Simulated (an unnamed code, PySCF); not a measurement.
# C5H12Si at 3 levels of theory: results, times and hardware

C5H12Si (SMILES C=CCCC[SiH3]) has 18 atoms, and is taken here as neutral and with spin multiplicity 1. An NMR calculation at the PBE0/pcSseg-1 level (169 basis functions) finished in 19 s in PySCF, on 1 thread of an Intel Xeon Platinum 8488C (Sapphire Rapids).

Neighbour distances: Si–C 1.89 Å, C–C 1.33 to 1.53 Å, Si–H 1.50 Å, C–H 1.09 to 1.11 Å. NMR calculations, computed with PySCF 2.14.0 (with in-house routines). Settings: pcSseg-1 (169 functions); density fitting. Each one ran with 1 thread of an Intel Xeon Platinum 8488C (Sapphire Rapids).
- KT3: 27 s; mean C shielding 115.2 ppm, mean H shielding 28.39 ppm, HOMO–LUMO gap 5.62 eV
- PBE0 (continuum solvent, water): 19 s; mean C shielding 113.5 ppm, mean H shielding 28.21 ppm, HOMO–LUMO gap 7.75 eV

No cost ratio is given, since the runs differ in settings.

Another geometry was used too. Neighbour distances: Si–C 1.90 Å, C–C 1.32 to 1.53 Å, Si–H 1.46 to 1.47 Å, C–H 1.08 to 1.09 Å. Single point, run with the unnamed code. Settings: def2-SVP (148 functions); no search from other starts. r²SCAN-D4 on 4 threads of an Arm Neoverse V1. Result: energy −486.82646 hartree.

The r²SCAN-D4/def2-SVP run was launched with `dft run input.yaml --threads 4 --pin off --max-ram 7830MiB --events-out events.jsonl --progress --plain --runs-dir runs`.

Times are wall-clock times, each measured once on a shared host, where other jobs can slow it. Results belong to these settings; their convergence is not shown here.
